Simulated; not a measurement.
# The cost of calculations on Ga2H6O2

Ga2H6O2 has 10 atoms, and is taken here as neutral and with spin multiplicity 3, which need not be its ground state. A run at the PBE0/def2-TZVPD level (242 basis functions) needed 77 s, on 2 threads of an Arm Neoverse V1. Every run below took under five minutes.

Neighbour distances: Ga–Ga 2.98 Å, Ga–O 1.96 Å, Ga–H 1.57 Å, O–H 0.96 Å. Single point, computed with an electronic-structure code. Settings: def2-TZVPD (242 functions); unrestricted. PBE0 took 77 s on 2 threads of an Arm Neoverse V1. Result: energy −4003.03546 hartree.

Another geometry was used too. Neighbour distances: Ga–Ga 2.96 Å, Ga–O 1.95 to 1.96 Å, Ga–H 1.54 Å, O–H 0.96 Å. Single point, run with an electronic-structure code. Settings: def2-SVP (122 functions); unrestricted; no search from other starts. r²SCAN-D4 took 5.7 s on 2 threads of an Arm Neoverse V1. Result: energy −4002.94944 hartree.

The PBE0/def2-TZVPD run was launched with `dft run input.yaml --threads 2 --pin off --max-ram 5220MiB --events-out events.jsonl --progress --plain --runs-dir runs`.

Each time is the wall time of a single run on a host shared with other jobs, which makes it rough. The times of the program are those of a development build of December 2026. Unless noted, its times include a search for a lower state from other starts. Results belong to these settings; their convergence is not shown here.
